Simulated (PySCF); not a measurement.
Timings for CH7BClNSi: PBE, B3LYP and more

CH7BClNSi (SMILES NB(Cl)C[SiH3]) has 12 atoms, and is taken here as neutral and with spin multiplicity 1. An NMR calculation at the B3LYP/pcSseg-2 level (292 basis functions) needed 39 s in PySCF, on 1 thread of an Arm Neoverse V1.

Neighbour distances include: B–Cl 1.79 Å, Si–C 1.89 Å, B–N 1.39 Å, B–C 1.57 Å. NMR calculations, run with PySCF 2.14.0 (with in-house routines). Settings: pcSseg-2 (292 functions); density fitting. Hardware for each run: 1 thread of an Arm Neoverse V1.

Method  Mean C shielding (ppm)  Mean H shielding (ppm)  HOMO–LUMO gap (eV)  Wall time
BP86    174.1                   28.26                   6.21                50 s
PBE     174.3                   28.19                   6.17                51 s
B3LYP   174.4                   28.52                   7.88                39 s
B97-2   179.6                   28.50                   8.17                39 s
PBE0    180.0                   28.33                   8.41                38 s

On like hardware and at like settings, PBE0 took about 0.75 times as long as PBE. A ratio under one can come from fewer iterations or a quieter host.

Each time is the wall time of a single run on a host shared with other jobs, which makes it rough. Results belong to these settings; their convergence is not shown here.
